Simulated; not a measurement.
What HF and r²SCAN cost for AlSiHS2

AlSiHS2 (SMILES S=[Si-][Al+][SH]) has 5 atoms, and is taken here as neutral and with spin multiplicity 1. A run at the r²SCAN-D4/def2-SVP level (77 basis functions) needed 6.3 s, on 1 thread of an AMD EPYC (Zen 3). Every run below took under ten seconds.

Neighbour distances: Si–S 2.04 Å, Al–S 2.24 Å, Al–Si 2.40 Å, S–H 1.34 Å. Single points, computed with an electronic-structure code. Each run used 1 thread of an AMD EPYC (Zen 3).

Method     Basis                    Energy (hartree)  Wall time  Notes
r²SCAN-D4  def2-SVP (77 functions)  −1328.40671       6.3 s      no search from other starts
HF         STO-3G (37 functions)    −1311.47990       1.5 s

No ratio is drawn from the two times, since the runs differ in settings.

The r²SCAN-D4/def2-SVP run was launched with:
    dft run input.yaml --threads 1 --pin off --max-ram 2610MiB --events-out events.jsonl --progress --plain --runs-dir runs

Each time is the wall time of a single run on a shared host, where other jobs can slow it. The program was a development build of December 2026, and later builds may differ in speed. Unless noted, its times include a search for a lower state from other starts. Results belong to these settings; their convergence is not shown here.
